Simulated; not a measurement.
# C5H12O2 at 3 levels of theory: results, times and hardware

C5H12O2 (SMILES COCC(C)(C)O) has 19 atoms, and is taken here as neutral and with spin multiplicity 1. A run at the CCSD(T)/def2-SVP level (158 basis functions) finished in 71 s, on 2 threads of an Intel Xeon Platinum 8259CL (Cascade Lake). Every run below took under five minutes.

Neighbour distances: C–O 1.40 to 1.42 Å, C–C 1.52 to 1.53 Å, O–H 0.97 Å, C–H 1.10 to 1.11 Å. Single points, run with an electronic-structure code. Each one ran with 2 threads of an Intel Xeon Platinum 8259CL (Cascade Lake).

| Method | Basis | Energy (hartree) | Correlation energy (hartree) | Wall time | Notes |
| --- | --- | --- | --- | --- | --- |
| MP2 | def2-TZVPP (385 functions) | −347.53307 | −1.35612 | 22 s | 7 frozen orbitals |
| CCSD(T) | def2-SVP (158 functions) | −346.97998 | −1.19950 | 71 s | 7 frozen orbitals |

No ratio is drawn from the two times, since the runs differ in settings.

Another geometry was used too. Neighbour distances: C–O 1.40 to 1.41 Å, C–C 1.53 to 1.54 Å, O–H 0.97 Å, C–H 1.09 to 1.10 Å. Single point, run with an electronic-structure code. Settings: def2-SVP (158 functions); no search from other starts. r²SCAN-D4 took 3.3 s on 2 threads of an Intel Xeon Platinum 8259CL (Cascade Lake). Result: energy −347.73246 hartree, HOMO–LUMO gap 7.47 eV.

The CCSD(T)/def2-SVP run was launched with `dft run input.yaml --threads 2 --pin off --max-ram 5220MiB --events-out events.jsonl --progress --plain --runs-dir runs`.

Each time is the wall time of a single run on a shared host, where other jobs can slow it. The program was a development build of December 2026, and later builds may differ in speed. Unless noted, its times include a search for a lower state from other starts. Results belong to these settings; their convergence is not shown here.
